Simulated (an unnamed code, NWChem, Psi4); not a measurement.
Timings for BiH2F: PBE, CCSD(T) and more

BiH2F has 4 atoms, and is taken here as neutral and with spin multiplicity 1. A run at the CCSD(T)/def2-TZVPP level (109 basis functions) needed 9.0 s in the unnamed code, on 2 threads of an Arm Neoverse V1, building on an earlier run.

Neighbour distances: Bi–F 2.05 Å, Bi–H 1.82 Å. Single points, run with the unnamed code. Settings: core potential; started from an earlier run. Each run used 2 threads of an Arm Neoverse V1.

Method     Basis                       Energy (hartree)  Correlation energy (hartree)  HOMO–LUMO gap (eV)  Wall time  Notes
PBE-D4     def2-TZVP (93 functions)    −315.65691        –                             4.34                0.65 s     no search from other starts
revPBE-D4  def2-TZVP (93 functions)    −315.77559        –                             4.40                0.65 s     no search from other starts
B97M-V     def2-TZVP (93 functions)    −315.68724        –                             4.74                2.8 s      no search from other starts
r²SCAN-D4  def2-TZVP (93 functions)    −315.78085        –                             4.93                1.6 s      no search from other starts
HF         def2-TZVP (93 functions)    −314.19085        –                             11.73               0.40 s     no search from other starts
LC-ωPBE    def2-TZVP (93 functions)    −315.70258        –                             10.92               0.95 s     no search from other starts
PBE0-D4    def2-TZVP (93 functions)    −315.62510        –                             6.31                1.3 s
B2PLYP     def2-TZVP (93 functions)    −315.43444        –                             –                   1.8 s      5 frozen orbitals; no search from other starts
MP2        def2-TZVP (93 functions)    −314.88128        −0.69042                      –                   0.75 s     5 frozen orbitals; no search from other starts
RPA@PBE    def2-TZVP (93 functions)    −315.11299        −0.96171                      –                   1.6 s      5 frozen orbitals; no search from other starts
CCSD(T)    def2-TZVPP (109 functions)  −314.89098        −0.69964                      –                   9.0 s      5 frozen orbitals; no search from other starts

No ratio to PBE-D4/def2-TZVP is drawn for the higher levels, because of different settings or a start from an earlier run.

Another geometry was used too. Neighbour distances: Bi–F 2.09 Å, Bi–H 1.77 Å. Single points, run with Psi4 1.11. Settings: core potential.

Method   Basis                     Energy (hartree)  Correlation energy (hartree)  HOMO–LUMO gap (eV)  Dipole (D)  Hardware                                              Notes
B86bPBE  def2-TZVP (93 functions)  −315.80161        –                             –                   3.63        1 thread, Intel Xeon Platinum 8259CL (Cascade Lake)   unrestricted
HF       def2-TZVP (93 functions)  −314.18933        –                             11.74               4.43        1 thread, Intel Xeon Platinum 8259CL (Cascade Lake)
M06-2X   def2-SVPD (71 functions)  −315.40922        –                             8.50                4.19        1 thread, Intel Xeon Platinum 8259CL (Cascade Lake)
B2PLYP   def2-SVP (50 functions)   −315.16949        –                             –                   –           1 thread, Intel Xeon Platinum 8581C (Emerald Rapids)  5 frozen orbitals; density fitting for correlation
MP2      def2-TZVP (93 functions)  −314.88039        −0.69111                      –                   –           1 thread, Intel Xeon Platinum 8259CL (Cascade Lake)   5 frozen orbitals; density fitting; density fitting for correlation; also forces

No ratio to B86bPBE/def2-TZVP is drawn for M06-2X/def2-SVPD, B2PLYP/def2-SVP or MP2/def2-TZVP, since the runs differ in hardware or settings.

The geometry is the same as just above. Single points, run with NWChem 7.3.0. Settings: core potential. Each run used 1 thread of an Intel Xeon Platinum 8259CL (Cascade Lake).

Method  Basis                     Energy (hartree)  Correlation energy (hartree)  HOMO–LUMO gap (eV)  Dipole (D)  Notes
HF      def2-SVP (50 functions)   −314.04467        –                             12.06               4.50        also forces
PBE0    def2-SVP (50 functions)   −315.47672        –                             –                   3.75        also forces
B2PLYP  def2-SVP (50 functions)   −315.16950        –                             –                   –           5 frozen orbitals
MP2     def2-TZVP (93 functions)  −314.88054        −0.69121                      –                   –           5 frozen orbitals; also forces

No ratio to HF/def2-SVP is drawn for PBE0/def2-SVP, B2PLYP/def2-SVP or MP2/def2-TZVP, since the runs differ in settings.

The CCSD(T)/def2-TZVPP run was launched with:
    dft run in.yaml --threads 2 --pin off --events-out ev --progress --plain --max-ram 4352MiB

Times are wall-clock times, each measured once on a host shared with other jobs, which makes it rough. The unnamed code was a development build of December 2026, and later builds may differ in speed. Unless noted, its times include a search for a lower state from other starts. Results belong to these settings; their convergence is not shown here.
